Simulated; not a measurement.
What PBE and CCSD(T) cost for Sr2O2

Sr2O2 has 4 atoms, and is taken here with a charge of +1 and with spin multiplicity 2. A run at the CCSD(T)/def2-TZVPP level (142 basis functions) needed 98 s, on 4 threads of an Arm Neoverse V2, building on an earlier run. Every run below took under five minutes.

Neighbour distances: Sr–Sr 3.66 Å, Sr–O 2.20 Å. Single points, computed with an electronic-structure code. Settings: unrestricted; core potential; started from an earlier run. Each run used 4 threads of an Arm Neoverse V2.

Method        Basis                       Energy (hartree)  Correlation energy (hartree)  Wall time  Notes
LDA           def2-TZVP (128 functions)   −210.57834        –                             0.90 s     no search from other starts
PBE-D4        def2-TZVP (128 functions)   −211.70111        –                             1.9 s      no search from other starts
r²SCAN-D4     def2-TZVP (128 functions)   −211.80932        –                             3.9 s      no search from other starts
HF            def2-TZVP (128 functions)   −210.40829        –                             1.4 s      no search from other starts
CAM-B3LYP-D4  def2-TZVP (128 functions)   −211.73135        –                             5.5 s      no search from other starts
PBE0-D4       def2-TZVP (128 functions)   −211.66576        –                             3.8 s      also forces
r²SCANh-D4    def2-TZVP (128 functions)   −211.77662        –                             4.2 s      no search from other starts
MP2           def2-TZVP (128 functions)   −211.18713        −0.77884                      1.2 s      2 frozen orbitals; no search from other starts
RPA@PBE       def2-TZVP (128 functions)   −211.54835        −1.21094                      2.9 s      2 frozen orbitals; no search from other starts
CCSD(T)       def2-TZVPP (142 functions)  −211.34099        −0.92855                      98 s       2 frozen orbitals; no search from other starts

No ratio to PBE-D4/def2-TZVP is drawn for the higher levels, because of different settings or a start from an earlier run. The T1 diagnostic reaches 0.050, so coupled cluster is less dependable here than usual.

The CCSD(T)/def2-TZVPP run was launched with:
    dft run in.yaml --threads 4 --pin off --events-out ev --progress --plain --max-ram 3916MiB

Times are wall-clock times, each measured once on a shared host, where other jobs can slow it. The program was a development build of December 2026, and later builds may differ in speed. Unless noted, its times include a search for a lower state from other starts. The results hold for the settings shown, and need not be converged.
